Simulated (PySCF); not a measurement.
# Timings for C6H12NO3: ωB97X and PBE0

C6H12NO3 (SMILES CNC(=O)CCC([O-])OC) has 22 atoms, and is taken here with a charge of −1 and with spin multiplicity 1. An NMR calculation at the PBE0/pcSseg-1 level (230 basis functions) needed 41 s in PySCF, on 1 thread of an Arm Neoverse V1. Every run below took under a minute.

Neighbour distances include: C–O 1.24 to 1.46 Å, C–N 1.34 to 1.43 Å, C–C 1.53 to 1.54 Å, N–H 1.10 Å. NMR calculation, run with PySCF 2.14.0 (with in-house routines). Settings: pcSseg-1 (230 functions); density fitting. PBE0 took 41 s on 1 thread of an Arm Neoverse V1. Result: mean C shielding 110.9 ppm, mean H shielding 27.51 ppm, HOMO–LUMO gap 6.55 eV.

The geometry is the same as above. Single point, computed with PySCF 2.14.0 (with in-house routines). Settings: ma-def2-SVP (240 functions); density fitting. ωB97X-D3(BJ) took 27 s on 1 thread of an Arm Neoverse V1. Result: energy −516.16949 hartree, HOMO–LUMO gap 9.04 eV.

Times are wall-clock times, each measured once on a host shared with other jobs, which makes it rough. Results belong to these settings; their convergence is not shown here.
